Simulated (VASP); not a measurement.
# The cost of calculations on RbNaSb

The system is a crystal of composition RbNaSb. A run at the HSE06 level (6 atoms, 2×2×1 k mesh) needed 3.7 min in VASP, with 1 MPI rank on an AMD EPYC 7R13 (Zen 3). Every run below took under five minutes.

Cell: 6 atoms, space group P4/nmm, edges of 4.976, 4.976 and 8.481 Å, angles of 90°, 34.99 Å³ per atom. Single points with forces and stress, run with VASP 6.6.1. Settings: no spin polarisation.
- PBE (plane waves to 500 eV with PAW (Na_pv, Rb_sv, Sb); 7×7×4 mesh): 2.0 min with 1 MPI rank on an Intel Xeon; no gap, pressure 8.3 GPa, largest force 3.680 eV/Å
- HSE06 (plane waves to 400 eV with PAW (Na_pv, Rb_sv, Sb); 2×2×1 mesh): 3.7 min with 1 MPI rank on an AMD EPYC 7R13 (Zen 3); no gap, pressure 8.3 GPa, largest force 4.042 eV/Å

No cost ratio is given, since the runs differ in hardware and settings. The forces show that the atoms are well away from equilibrium. The time of HSE06 includes a first step with PBE, which took 11 s.

Each step of the HSE06 run was launched with `mpirun -np 1 vasp_std > vasp.out`.

Each time is the wall time of a single run on a host shared with other jobs, which makes it rough. The 2×2×1 mesh is coarse, and a denser one would cost more. Results belong to these settings; their convergence is not shown here.
